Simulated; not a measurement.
How long does PBE0 take for CH6ClGaSn?

CH6ClGaSn (SMILES [CH3][Ga]([Cl])[SnH3]) has 10 atoms, and is taken here as neutral and with spin multiplicity 3, which need not be its ground state. A run at the PBE0/def2-TZVPD level (247 basis functions) finished in 16 s, on 2 threads of an Intel Xeon 6975P-C (Granite Rapids).

Neighbour distances include: Ga–Sn 2.62 Å, Ga–Cl 2.18 Å, Ga–C 1.96 Å, Sn–H 1.71 to 1.72 Å. Single point, run with an electronic-structure code. Settings: def2-TZVPD (247 functions); unrestricted; core potential. PBE0 took 16 s on 2 threads of an Intel Xeon 6975P-C (Granite Rapids). Result: energy −2640.56719 hartree.

Another geometry was used too. Neighbour distances include: Ga–Sn 2.65 Å, Ga–Cl 2.09 Å, Ga–C 2.05 Å, Sn–H 1.68 to 1.69 Å. Single point, computed with an electronic-structure code. Settings: def2-SVP (120 functions); unrestricted; no search from other starts; core potential. r²SCAN-D4 took 2.5 s on 2 threads of an Intel Xeon 6975P-C (Granite Rapids). Result: energy −2640.57392 hartree.

The PBE0/def2-TZVPD run was launched with:
    dft run input.yaml --threads 2 --pin off --max-ram 4350MiB --events-out events.jsonl --progress --plain --runs-dir runs

Each time is the wall time of a single run on a shared host, where other jobs can slow it. The program was a development build of December 2026, and later builds may differ in speed. Unless noted, its times include a search for a lower state from other starts. The results hold for the settings shown, and need not be converged.
